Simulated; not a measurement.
# The cost of calculations on C2H2Al2F

C2H2Al2F has 7 atoms, and is taken here as neutral and with spin multiplicity 2. A run at the r²SCAN-D4/def2-SVP level (88 basis functions) took 3.3 s, on 2 threads of an Intel Xeon at 2.7 GHz. Every run below took under ten seconds.

Neighbour distances include: Al–Al 2.79 Å, Al–F 1.66 Å, Al–C 1.97 to 2.26 Å, C–C 1.26 Å. Single points, computed with an electronic-structure code. Settings: unrestricted. Each one ran with 2 threads of an Intel Xeon at 2.7 GHz.
- r²SCAN-D4 (def2-SVP, 88 functions; no search from other starts): 3.3 s; energy −661.62266 hartree
- HF (STO-3G, 35 functions): 0.83 s; energy −651.90045 hartree

No ratio is drawn from the two times, since the runs differ in settings. ⟨S²⟩ of the unrestricted determinant reaches 0.92, against 0.75 for a pure spin state.

The r²SCAN-D4/def2-SVP run was launched with `dft run input.yaml --threads 2 --pin off --max-ram 4350MiB --events-out events.jsonl --progress --plain --runs-dir runs`.

Times are wall-clock times, each measured once on a host shared with other jobs, which makes it rough. The times of the program are those of a development build of December 2026. Unless noted, its times include a search for a lower state from other starts. The results hold for the settings shown, and need not be converged.
